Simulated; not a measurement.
# The cost of calculations on C5H7NOS

C5H7NOS (SMILES C=C(O)C=CC(N)=S) has 15 atoms, and is taken here as neutral and with spin multiplicity 1. A run at the CCSD(T)/def2-SVP level (151 basis functions) finished in 94 s, on 2 threads of an Arm Neoverse V2. Every run below took under five minutes.

Neighbour distances include: C–S 1.67 Å, C–O 1.37 Å, C–N 1.34 Å, C–C 1.35 to 1.47 Å. Single points, computed with an electronic-structure code. Hardware for each run: 2 threads of an Arm Neoverse V2.
- MP2 (def2-TZVPP, 357 functions; 12 frozen orbitals): 26 s; energy −721.76577 hartree, correlation energy −1.41559 hartree
- CCSD(T) (def2-SVP, 151 functions; 12 frozen orbitals): 94 s; energy −721.08604 hartree, correlation energy −1.24307 hartree

No cost ratio is given, since the runs differ in settings.

Another geometry was used too. Neighbour distances include: C–S 1.65 Å, C–O 1.36 Å, C–N 1.35 Å, C–C 1.34 to 1.45 Å. Single point, run with an electronic-structure code. Settings: def2-SVP (151 functions); no search from other starts. r²SCAN-D4 took 4.2 s on 2 threads of an Arm Neoverse V2. Result: energy −722.31475 hartree, HOMO–LUMO gap 2.13 eV.

The CCSD(T)/def2-SVP run was launched with `dft run input.yaml --threads 2 --pin off --max-ram 5220MiB --events-out events.jsonl --progress --plain --runs-dir runs`.

Times are wall-clock times, each measured once on a host shared with other jobs, which makes it rough. The times of the program are those of a development build of December 2026. Unless noted, its times include a search for a lower state from other starts. Results belong to these settings; their convergence is not shown here.
